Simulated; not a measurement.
# The cost of calculations on Ge2Cl2

Ge2Cl2 has 4 atoms, and is taken here as neutral and with spin multiplicity 5, which need not be its ground state. A run at the MP2/def2-TZVP level (170 basis functions) took 3.4 s, on 4 threads of an Arm Neoverse V2, building on an earlier run.

Neighbour distances: Ge–Ge 2.51 Å, Ge–Cl 2.23 Å. Single points, computed with an electronic-structure code. Settings: def2-TZVP (170 functions); unrestricted; no search from other starts; started from an earlier run. Hardware for each run: 4 threads of an Arm Neoverse V2.

| Method | Energy (hartree) | Correlation energy (hartree) | Wall time | Notes |
| --- | --- | --- | --- | --- |
| PBE-D4 | −5073.40121 | – | 2.2 s |  |
| r²SCAN-D4 | −5074.31655 | – | 6.5 s |  |
| BHLYP-D4 | −5074.35473 | – | 4.8 s |  |
| PBE0-D4 | −5073.57159 | – | 4.5 s |  |
| ωB97X-V | −5073.84539 | – | 12 s |  |
| MP2 | −5070.53139 | −0.77356 | 3.4 s | 28 frozen orbitals |

No ratio to PBE-D4 is drawn for the higher levels, because of a start from an earlier run.

The MP2 run was launched with `dft run in.yaml --threads 4 --pin off --events-out ev --progress --plain --max-ram 4787MiB`.

Each time is the wall time of a single run on a host shared with other jobs, which makes it rough. The program was a development build of December 2026, and later builds may differ in speed. The results hold for the settings shown, and need not be converged.
